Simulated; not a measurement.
# The cost of calculations on C2H7BZn

C2H7BZn has 11 atoms, and is taken here as neutral and with spin multiplicity 1. A run at the CCSD(T)/def2-TZVPP level (255 basis functions) took 2.6 min, on 4 threads of an Arm Neoverse V2.

Neighbour distances include: Zn–B 2.36 Å, C–C 1.52 Å, B–C 1.57 Å, C–H 1.09 to 1.11 Å. Single points, run with an electronic-structure code. Hardware for each run: 4 threads of an Arm Neoverse V2.

| Method | Basis | Energy (hartree) | Correlation energy (hartree) | HOMO–LUMO gap (eV) | Dipole (D) | Wall time | Notes |
| --- | --- | --- | --- | --- | --- | --- | --- |
| PBE-D4 | def2-TZVPP (255 functions) | −1884.26562 | – | 3.49 | 1.33 | 2.5 s | also forces |
| r²SCAN-D4 | def2-TZVPP (255 functions) | −1884.59795 | – | 3.79 | 1.17 | 5.5 s | also forces |
| B3LYP-D4 | def2-TZVPP (255 functions) | −1884.77016 | – | 4.74 | 1.22 | 5.5 s | also forces |
| PBE0-D4 | def2-TZVPP (255 functions) | −1884.30373 | – | 4.95 | – | 3.2 s |  |
| ωB97X-V | def2-TZVPP (255 functions) | −1884.48070 | – | 8.81 | – | 8.0 s |  |
| B2PLYP | def2-TZVPP (255 functions) | −1884.29679 | – | – | – | 6.0 s | 12 frozen orbitals |
| MP2 | def2-QZVPP (481 functions) | −1883.38879 | −1.04025 | – | – | 28 s | 12 frozen orbitals |
| CCSD(T) | def2-TZVPP (255 functions) | −1883.30945 | −1.00627 | – | – | 2.6 min | 12 frozen orbitals |

With matching settings and hardware, r²SCAN-D4/def2-TZVPP took about 2.2 times as long as PBE-D4/def2-TZVPP, and B3LYP-D4/def2-TZVPP about 2.2 times. No ratio to PBE-D4/def2-TZVPP is drawn for the other higher levels, since the runs differ in settings.

The CCSD(T)/def2-TZVPP run was launched with `dft run in.yaml --threads 4 --pin off --events-out ev --progress --plain --max-ram 10444MiB`.

Times are wall-clock times, each measured once on a host shared with other jobs, which makes it rough. The times of the program are those of a development build of December 2026. Unless noted, its times include a search for a lower state from other starts. The results hold for the settings shown, and need not be converged.
